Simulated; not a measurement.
# How long does PBE0 take for CH6AlNSi?

CH6AlNSi (SMILES [CH2]1N[SiH2][AlH]1) has 10 atoms, and is taken here as neutral and with spin multiplicity 1. A geometry optimisation at the PBE0/def2-SVP level (94 basis functions) finished in 62 s, on 2 threads of an Arm Neoverse V1.

Neighbour distances at the start include: Al–Si 2.29 Å, Si–N 1.77 Å, Al–C 2.00 Å, C–N 1.45 Å. Geometry optimisations, run with an electronic-structure code. Settings: def2-SVP (94 functions).

| Method | Energy (hartree) | Dipole (D) | Wall time | Hardware | Notes |
| --- | --- | --- | --- | --- | --- |
| PBE-D4 | −627.71630 | 1.15 | 19 s | 2 threads, Arm Neoverse V2 |  |
| PBE0 | −627.77245 | 1.04 | 62 s | 2 threads, Arm Neoverse V1 | unrestricted |

No ratio is drawn from the two times, since the runs differ in hardware and settings.

The PBE0 run was launched with `dft run input.yaml --threads 2 --pin off --max-ram 3072MiB --backend cpu --events-out ev --progress --plain --runs-dir out`.

Times are wall-clock times, each measured once on a shared host, where other jobs can slow it. The times of the program are those of a development build of December 2026. Unless noted, its times include a search for a lower state from other starts. The results hold for the settings shown, and need not be converged.
